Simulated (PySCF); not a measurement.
# C13H14 at 2 levels of theory: results, times and hardware

C13H14 (SMILES CC(C)c1cccc2ccccc12) has 27 atoms, and is taken here as neutral and with spin multiplicity 1. An NMR calculation at the PBE0/pcSseg-1 level (291 basis functions) finished in 26 s in PySCF, on 2 threads of an AMD EPYC 9R05. Every run below took under a minute.

Neighbour distances: C–C 1.37 to 1.53 Å, C–H 1.09 to 1.10 Å. NMR calculations, computed with PySCF 2.14.0 (with in-house routines). Settings: pcSseg-1 (291 functions); density fitting. Each run used 2 threads of an AMD EPYC 9R05.

| Method | Mean C shielding (ppm) | Mean H shielding (ppm) | HOMO–LUMO gap (eV) | Wall time | Notes |
| --- | --- | --- | --- | --- | --- |
| PBE0 | 75.4 | 26.51 | 5.04 | 26 s | also field gradients |
| ωB97X-D | 74.5 | 26.63 | 8.33 | 33 s |  |

No cost ratio is given, since the runs differ in settings.

Each time is the wall time of a single run on a shared host, where other jobs can slow it. Results belong to these settings; their convergence is not shown here.
